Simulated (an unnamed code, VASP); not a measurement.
# Timings for Sn2Ge2: PBEsol, HSE06 and more

The system is an interface cell of composition Sn2Ge2. A run at the HSE06 level (4 atoms, 4×3×4 k mesh) needed 85 s in the unnamed code, on one NVIDIA H100 GPU and 2 threads of an AMD EPYC 7R13 (Zen 3).

Cell: 4 atoms, edges of 4.624, 6.540 and 4.112 Å, angles of 90°. Single points with forces, populations and analysis of states, computed with the unnamed code. Settings: a 4×3×4 k mesh; no spin polarisation. Hardware for each run: one NVIDIA H100 GPU and 2 threads of an AMD EPYC 7R13 (Zen 3).

| Method | Basis | Gap (eV) | Largest force (eV/Å) | Wall time |
| --- | --- | --- | --- | --- |
| r²SCAN | PAW, 500 eV | none | 0.145 | 22 s |
| HSE06 | PAW, 420 eV | none | 0.246 | 85 s |

No ratio is drawn from the two times, since the runs differ in settings.

The cell is the same as above. Single points with forces and stress, run with VASP 6.6.1. Settings: no spin polarisation. Each run used 1 MPI rank on an Intel Xeon.

| Method | Basis | k mesh | Gap (eV) | Largest force (eV/Å) | Notes |
| --- | --- | --- | --- | --- | --- |
| PBEsol | PAW (Ge_d, Sn_d), 410 eV | 6×4×6 | none | 0.023 | also fields on a grid |
| r²SCAN | PAW (Ge_d, Sn_d), 450 eV | 4×3×4 | none | 0.007 |  |

r²SCAN includes a first step with PBE.

The HSE06 run was launched with `dft run in.yaml --threads 2 --pin off --max-ram 30400MiB --runs-dir r --events-out ev --progress --plain --backend cuda --devices 0, --max-vram 18GiB`.

Each time is the wall time of a single run on a shared host, where other jobs can slow it. Other jobs may have used the GPU too. The times of the unnamed code are those of a development build of December 2026. Results belong to these settings; their convergence is not shown here.
